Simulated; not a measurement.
# CH4GaSi: results and run times by method

CH4GaSi (SMILES C[Si][GaH+]) has 7 atoms, and is taken here with a charge of +1 and with spin multiplicity 1. A run at the r²SCAN-D4/def2-SVP level (84 basis functions) needed 1.1 s, on 1 thread of an Intel Xeon 6975P-C (Granite Rapids).

Neighbour distances: Ga–Si 2.63 Å, Si–C 1.91 Å, Ga–H 1.72 Å, C–H 1.09 Å. Single points, computed with an electronic-structure code. Hardware for each run: 1 thread of an Intel Xeon 6975P-C (Granite Rapids).

| Method | Basis | Energy (hartree) | HOMO–LUMO gap (eV) | Wall time | Notes |
| --- | --- | --- | --- | --- | --- |
| r²SCAN-D4 | def2-SVP (84 functions) | −2254.08929 | 1.68 | 1.1 s | no search from other starts |
| HF | STO-3G (36 functions) | −2225.95905 | – | 0.62 s |  |

No cost ratio is given, since the runs differ in settings.

The r²SCAN-D4/def2-SVP run was launched with `dft run input.yaml --threads 1 --pin off --max-ram 2610MiB --events-out events.jsonl --progress --plain --runs-dir runs`.

Times are wall-clock times, each measured once on a host shared with other jobs, which makes it rough. The times of the program are those of a development build of December 2026. Unless noted, its times include a search for a lower state from other starts. The results hold for the settings shown, and need not be converged.
